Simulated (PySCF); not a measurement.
C6H8OS at 2 levels of theory: results, times and hardware

C6H8OS (SMILES CSC1CC=CC1=O) has 16 atoms, and is taken here as neutral and with spin multiplicity 1. An NMR calculation at the X3LYP/def2-SVPD level (234 basis functions) needed 29 s in PySCF, on 1 thread of an Intel Xeon 6975P-C (Granite Rapids). Every run below took under a minute.

Neighbour distances: C–S 1.81 to 1.85 Å, C–O 1.21 Å, C–C 1.33 to 1.53 Å, C–H 1.07 to 1.09 Å. NMR calculations, run with PySCF 2.14.0 (with in-house routines). Settings: density fitting. Hardware for each run: 1 thread of an Intel Xeon 6975P-C (Granite Rapids).

Method  Basis                      Mean C shielding (ppm)  Mean H shielding (ppm)  HOMO–LUMO gap (eV)  Wall time  Notes
WP04    6-31G (92 functions)       92.7                    29.49                   3.91                7.8 s      continuum solvent, chloroform
X3LYP   def2-SVPD (234 functions)  92.4                    28.22                   4.45                29 s       also fields on a grid

No cost ratio is given, since the runs differ in settings.

Times are wall-clock times, each measured once on a shared host, where other jobs can slow it. The results hold for the settings shown, and need not be converged.
